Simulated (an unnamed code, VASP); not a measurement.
# The cost of calculations on Na3TeF

The system is a crystal of composition Na3TeF. A run at the HSE06 level (5 atoms, 4×4×4 k mesh) needed 7.2 min in the unnamed code, on 1 thread of an Arm Neoverse V1.

Cell: 5 atoms, space group Pm-3m, edges of 4.733 Å, angles of 90°, 21.20 Å³ per atom. Single points, run with the unnamed code. Settings: no spin polarisation. Each run used 1 thread of an Arm Neoverse V1.
- PBE (plane waves to 420 eV with PAW; 6×6×6 mesh; started from an earlier run; also bands on a path): 9.9 s; gap 2.10 eV
- r²SCAN (plane waves to 500 eV with PAW; 6×6×6 mesh; started from an earlier run; also analysis of states): 15 s; gap 2.83 eV
- HSE06 (plane waves to 420 eV with PAW; 4×4×4 mesh; also forces, stress, bands on a path, DOS, populations and fields on a grid): 7.2 min; gap 3.00 eV, pressure −0.8 GPa

No ratio to PBE is drawn for r²SCAN or HSE06, since the runs differ in settings.

The cell is the same as above. Single points, computed with VASP 6.6.1. Settings: plane waves to 520 eV with PAW (F, Na_pv, Te); no spin polarisation.
- PBE (6×6×6 mesh; also fields on a grid): gap 2.10 eV, pressure 0.0 GPa
- r²SCAN (6×6×6 mesh): gap 2.86 eV, pressure −1.6 GPa
- HSE06 (4×4×4 mesh; PRECFOCK = Fast): gap 2.94 eV, pressure −0.8 GPa

The gap is 0.76 eV wider with r²SCAN than with PBE.

The HSE06 (unnamed code) run was launched with `dft run input.yaml --threads 1 --pin off --max-ram 2048MiB --backend cpu --events-out ev --progress --plain --runs-dir out`.

Each time is the wall time of a single run on a host shared with other jobs, which makes it rough. The unnamed code was a development build of December 2026, and later builds may differ in speed. Gaps are read on the k mesh, which can miss the band edges. Results belong to these settings; their convergence is not shown here.
